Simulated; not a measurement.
# What PBE and r²SCAN cost for Ru3B2

The system is a crystal of composition Ru3B2. A run at the r²SCAN level (5 atoms, 12×12×12 k mesh) finished in 33 s, on 1 thread of an Intel Xeon Platinum 8259CL (Cascade Lake). Every run below took under a minute.

Starting cell: 5 atoms, space group R-3m, edges of 4.438 Å, angles of 55.7°, 11.14 Å³ per atom. Relaxation of cell and atoms, run with an electronic-structure code. Settings: plane waves to 420 eV with PAW; a 5×5×5 k mesh; no spin polarisation. PBE took 24 s on 1 thread of an Intel Xeon Platinum 8259CL (Cascade Lake). Result: relaxed volume 14.14 Å³/atom, no gap.

Another cell: 5 atoms, space group R-3m, edges of 8.184 Å, angles of 19.8°, 11.03 Å³ per atom. Single point with forces and stress, run with an electronic-structure code. Settings: plane waves to 500 eV with PAW; a 12×12×12 k mesh; no spin polarisation. r²SCAN took 33 s on 1 thread of an Intel Xeon Platinum 8259CL (Cascade Lake). Result: no gap, pressure −4.2 GPa, largest force 0.111 eV/Å.

The r²SCAN run was launched with `dft run input.yaml --threads 1 --pin off --max-ram 2560MiB --backend cpu --events-out ev --progress --plain --runs-dir out`.

Times are wall-clock times, each measured once on a host shared with other jobs, which makes it rough. The times of the program are those of a development build of December 2026. The results hold for the settings shown, and need not be converged.
